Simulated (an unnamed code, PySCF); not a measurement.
The cost of calculations on C2H8O4Zr

C2H8O4Zr has 15 atoms, and is taken here as neutral and with spin multiplicity 1. A run at the CCSD(T)/def2-SVP level (155 basis functions) finished in 6.2 min in PySCF, on 4 threads of an Intel Xeon Platinum 8488C (Sapphire Rapids). Every run below took under ten minutes.

Neighbour distances: Zr–O 1.93 to 1.97 Å, C–C 1.41 Å, O–H 0.95 Å, C–H 1.09 Å. No bond of normal length joins ZrH3O4, C2H4 and H, which come within 1.23 Å. The geometry comes from a search for a transition state. Single points, run with PySCF 2.14.0. Settings: density fitting; core potential. Hardware for each run: 4 threads of an Intel Xeon Platinum 8488C (Sapphire Rapids).

Method     Basis                       Energy (hartree)  Correlation energy (hartree)  HOMO–LUMO gap (eV)  Dipole (D)  Wall time  Notes
PBE-D4     def2-TZVPP (354 functions)  −428.91153        –                             3.58                1.74        35 s
SVWN5      def2-TZVPP (354 functions)  −426.32431        –                             3.53                1.80        25 s
r²SCAN-D4  def2-TZVPP (354 functions)  −429.14181        –                             4.00                1.76        52 s
B3LYP-D4   def2-TZVPP (354 functions)  −429.34979        –                             5.27                1.76        26 s
PBE0-D4    def2-TZVPP (354 functions)  −428.87696        –                             5.72                1.78        23 s
ωB97M-V    def2-TZVPP (354 functions)  −429.08357        –                             9.22                1.87        1.7 min
B2PLYP     def2-TZVPP (354 functions)  −428.95718        –                             –                   –           30 s       6 frozen orbitals
MP2        def2-TZVPP (354 functions)  −428.37070        −1.69651                      –                   –           11 s       6 frozen orbitals
CCSD(T)    def2-SVP (155 functions)    −427.58264        −1.38529                      –                   –           6.2 min    6 frozen orbitals

At the same numerical settings on the same kind of machine, ωB97M-V/def2-TZVPP took about 2.9 times as long as PBE-D4/def2-TZVPP, B2PLYP/def2-TZVPP about 0.87 times and MP2/def2-TZVPP about 0.30 times. A ratio under one can come from fewer iterations or a quieter host. No ratio to PBE-D4/def2-TZVPP is drawn for CCSD(T)/def2-SVP, since the runs differ in settings.

Another geometry was used too. Neighbour distances: Zr–O 1.93 to 1.97 Å, C–C 1.41 Å, O–H 0.95 Å, C–H 1.09 Å. No bond of normal length joins ZrH3O4, C2H4 and H, which come within 1.24 Å. The geometry comes from a search for a transition state. Single points, computed with the unnamed code. Settings: def2-TZVPP; core potential. Each one ran with 8 threads of an Intel Xeon 6975P-C (Granite Rapids).

Method     Energy (hartree)  Dipole (D)  Notes
PBE-D4     −428.91150        1.78        also forces
r²SCAN-D4  −429.14175        1.80        also forces
PBE0-D4    −428.87692        1.83        also forces
PBE-QIDH   −428.75758        –
MP2        −428.37109        –
CCSD(T)    −428.45402        –

The CCSD(T)/def2-SVP run was launched with:
    python input.py

Times are wall-clock times, each measured once on a shared host, where other jobs can slow it. Results belong to these settings; their convergence is not shown here.
